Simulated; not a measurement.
# C2H6BBrO at 11 levels of theory: results, times and hardware

C2H6BBrO (SMILES CCB(O)Br) has 11 atoms, and is taken here as neutral and with spin multiplicity 1. A run at the CCSD(T)/def2-TZVPP level (256 basis functions) needed 3.7 min, on 4 threads of an Arm Neoverse V2. Every run below took under five minutes.

Neighbour distances include: B–Br 1.94 Å, B–O 1.35 Å, C–C 1.53 Å, B–C 1.57 Å. Single points, run with an electronic-structure code. Each run used 4 threads of an Arm Neoverse V2.

| Method | Basis | Energy (hartree) | Correlation energy (hartree) | HOMO–LUMO gap (eV) | Dipole (D) | Wall time | Notes |
| --- | --- | --- | --- | --- | --- | --- | --- |
| BLYP-D4 | def2-TZVPP (256 functions) | −2754.19446 | – | 5.65 | – | 2.0 s |  |
| revPBE-D4 | def2-TZVPP (256 functions) | −2753.97160 | – | 5.72 | – | 1.9 s |  |
| B97M-V | def2-TZVPP (256 functions) | −2753.75858 | – | 6.49 | – | 9.0 s |  |
| r²SCAN-D4 | def2-TZVPP (256 functions) | −2754.11195 | – | 6.34 | 3.04 | 4.7 s | also forces |
| CAM-B3LYP-D4 | def2-TZVPP (256 functions) | −2754.27357 | – | 10.38 | – | 3.4 s |  |
| HSE06-D4 | def2-TZVPP (256 functions) | −2753.71736 | – | 7.16 | – | 3.2 s |  |
| PBE0-D4 | def2-TZVPP (256 functions) | −2753.72360 | – | 7.95 | – | 3.0 s |  |
| PBE-QIDH | def2-TZVPP (256 functions) | −2753.38581 | – | – | – | 5.5 s | 13 frozen orbitals |
| MP2 | def2-QZVPP (497 functions) | −2752.75971 | −1.33168 | – | – | 23 s | 13 frozen orbitals |
| RPA@PBE | def2-TZVPP (256 functions) | −2752.84824 | −1.53218 | – | – | 5.5 s | 13 frozen orbitals |
| CCSD(T) | def2-TZVPP (256 functions) | −2752.40782 | −1.03744 | – | – | 3.7 min | 13 frozen orbitals |

At the same numerical settings on the same kind of machine, PBE-QIDH/def2-TZVPP took about 2.8 times as long as BLYP-D4/def2-TZVPP, RPA@PBE/def2-TZVPP about 2.8 times and CCSD(T)/def2-TZVPP about 110 times. No ratio to BLYP-D4/def2-TZVPP is drawn for r²SCAN-D4/def2-TZVPP or MP2/def2-QZVPP, since the runs differ in settings.

The CCSD(T)/def2-TZVPP run was launched with `dft run in.yaml --threads 4 --pin off --events-out ev --progress --plain --max-ram 10444MiB`.

Each time is the wall time of a single run on a shared host, where other jobs can slow it. The times of the program are those of a development build of December 2026. Unless noted, its times include a search for a lower state from other starts. The results hold for the settings shown, and need not be converged.
